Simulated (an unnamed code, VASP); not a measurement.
# The cost of calculations on SnGe

The system is a slab of composition SnGe. A run at the HSE06 level (2 atoms, 6×6×1 k mesh) took 35 s in the unnamed code, on one NVIDIA H100 GPU and 2 threads of an AMD EPYC 7R13 (Zen 3).

Cell: 2 atoms, edges of 4.309, 4.309 and 24.600 Å, angles of 90°, 90° and 120°. Single points with forces and stress, run with the unnamed code. Settings: no spin polarisation.

| Method | Basis | k mesh | Gap (eV) | Largest force (eV/Å) | Wall time | Hardware | Notes |
| --- | --- | --- | --- | --- | --- | --- | --- |
| PBE | PAW, 420 eV | 6×6×1 | 0.21 | 0.207 | 3.1 s | 4 threads, Arm Neoverse N1 |  |
| r²SCAN | PAW, 500 eV | 12×12×1 | 0.26 | 0.011 | 17 s | 2 threads, AMD EPYC 7R13 (Zen 3) | also bands on a path and fields on a grid |
| HF | PAW, 420 eV | 6×6×1 | 3.43 | 0.151 | 49 s | 1 × NVIDIA H100 + 2 threads, AMD EPYC 7R13 (Zen 3) | also bands on a path and fields on a grid |
| HSE06 | PAW, 420 eV | 6×6×1 | 0.34 | 0.035 | 35 s | 1 × NVIDIA H100 + 2 threads, AMD EPYC 7R13 (Zen 3) | also bands on a path |
| PBE0 | PAW, 420 eV | 6×6×1 | 0.80 | 0.026 | 33 s | 1 × NVIDIA H100 + 2 threads, AMD EPYC 7R13 (Zen 3) | also bands on a path and fields on a grid |

No ratio to PBE is drawn for r²SCAN, HSE06 or PBE0, since the runs differ in hardware and settings. The gap is 0.13 eV wider with HSE06 than with PBE.

The cell is the same as above. Single points with forces and stress, run with VASP 6.6.1. Settings: a 6×6×1 k mesh; no spin polarisation. Hardware for each run: 1 MPI rank on an AMD EPYC (Zen 5).

| Method | Basis | Gap (eV) | Largest force (eV/Å) | Notes |
| --- | --- | --- | --- | --- |
| PBE | PAW (Ge_d, Sn_d), 410 eV | 0.20 | 0.211 |  |
| r²SCAN | PAW (Ge_d, Sn_d), 450 eV | 0.25 | 0.002 | also fields on a grid |
| HSE06 | PAW (Ge_d, Sn_d), 410 eV | 0.34 | 0.038 |  |

The gap is 0.14 eV wider with HSE06 than with PBE.

The starting cell is the same as above. Relaxation of the atoms and part of the cell, run with the unnamed code. Settings: plane waves to 420 eV with PAW; a 6×6×1 k mesh; no spin polarisation. HSE06 took 1.7 min on one NVIDIA H100 GPU and 2 threads of an AMD EPYC 7R13 (Zen 3). Result: gap 0.34 eV.

Another structure of this composition, at the start: 2 atoms, edges of 4.365, 4.365 and 24.600 Å, angles of 90°, 90° and 120°. Relaxations of the atoms and part of the cell, computed with the unnamed code. Settings: a 6×6×1 k mesh; no spin polarisation. Hardware for each run: one NVIDIA H100 GPU and 2 threads of an AMD EPYC 7R13 (Zen 3).

| Method | Basis | Gap (eV) | Wall time |
| --- | --- | --- | --- |
| PBEsol | PAW, 420 eV | 0.20 | 25 s |
| r²SCAN | PAW, 500 eV | 0.25 | 13 s |

No ratio is drawn from the two times, since the runs differ in settings.

Each step of the HSE06 (VASP) run was launched with `mpirun -np 1 vasp_std > vasp.out`.

Times are wall-clock times, each measured once on a shared host, where other jobs can slow it. Other jobs may have used the GPU too. The unnamed code was a development build of December 2026, and later builds may differ in speed. Gaps lie between the cell's highest filled and lowest empty level on the k mesh. The results hold for the settings shown, and need not be converged.
